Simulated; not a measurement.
# C4H7GeNO: results and run times by method

C4H7GeNO (SMILES Cc1nc[c]([GeH3])o1) has 14 atoms, and is taken here as neutral and with spin multiplicity 3, which need not be its ground state. A run at the PBE0/def2-SVPD level (217 basis functions) finished in 52 s, on 2 threads of an AMD EPYC (Zen 3). Every run below took under a minute.

Neighbour distances include: Ge–C 1.94 Å, C–O 1.37 to 1.38 Å, C–N 1.31 to 1.38 Å, C–C 1.38 to 1.49 Å. Single point, run with an electronic-structure code. Settings: def2-SVPD (217 functions); unrestricted. PBE0 took 52 s on 2 threads of an AMD EPYC (Zen 3). Result: energy −2362.41473 hartree.

Another geometry was used too. Neighbour distances include: Ge–C 1.92 Å, C–O 1.34 to 1.36 Å, C–N 1.30 to 1.36 Å, C–C 1.36 to 1.48 Å. Single point, run with an electronic-structure code. Settings: def2-SVP (151 functions); unrestricted; no search from other starts. r²SCAN-D4 took 18 s on 2 threads of an AMD EPYC (Zen 3). Result: energy −2362.81513 hartree.

The PBE0/def2-SVPD run was launched with `dft run input.yaml --threads 2 --pin off --max-ram 5220MiB --events-out events.jsonl --progress --plain --runs-dir runs`.

Times are wall-clock times, each measured once on a shared host, where other jobs can slow it. The times of the program are those of a development build of December 2026. Unless noted, its times include a search for a lower state from other starts. Results belong to these settings; their convergence is not shown here.
